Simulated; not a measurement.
The cost of calculations on C3H7NOSi

C3H7NOSi has 13 atoms, and is taken here with a charge of +1 and with spin multiplicity 2. A run at the BHLYP-D3(BJ)-ATM/def2-mTZVPP level (167 basis functions) took 11 s, on 4 threads of an Arm Neoverse V1. Every run below took under a minute.

Neighbour distances include: Si–C 1.91 Å, C–O 1.29 to 1.51 Å, C–N 1.40 Å, C–C 1.20 Å. Single point, computed with an electronic-structure code. Settings: 6-31++G** (154 functions); unrestricted. revPBE took 12 s on 4 threads of an Arm Neoverse V1. Result: energy −537.43655 hartree.

Another geometry was used too. Neighbour distances include: Si–C 1.90 Å, C–O 1.22 to 1.44 Å, C–N 1.45 Å, C–C 1.24 Å. The geometry need not be a minimum. Single point with forces, computed with an electronic-structure code. Settings: def2-mTZVPP (167 functions); unrestricted. BHLYP-D3(BJ)-ATM took 11 s on 4 threads of an Arm Neoverse V1. Result: energy −537.50554 hartree.

The BHLYP-D3(BJ)-ATM/def2-mTZVPP run was launched with:
    dft run in.yaml --threads 4 --pin off --events-out ev --progress --plain --max-ram 10444MiB

Times are wall-clock times, each measured once on a shared host, where other jobs can slow it. The program was a development build of December 2026, and later builds may differ in speed. Unless noted, its times include a search for a lower state from other starts. The results hold for the settings shown, and need not be converged.
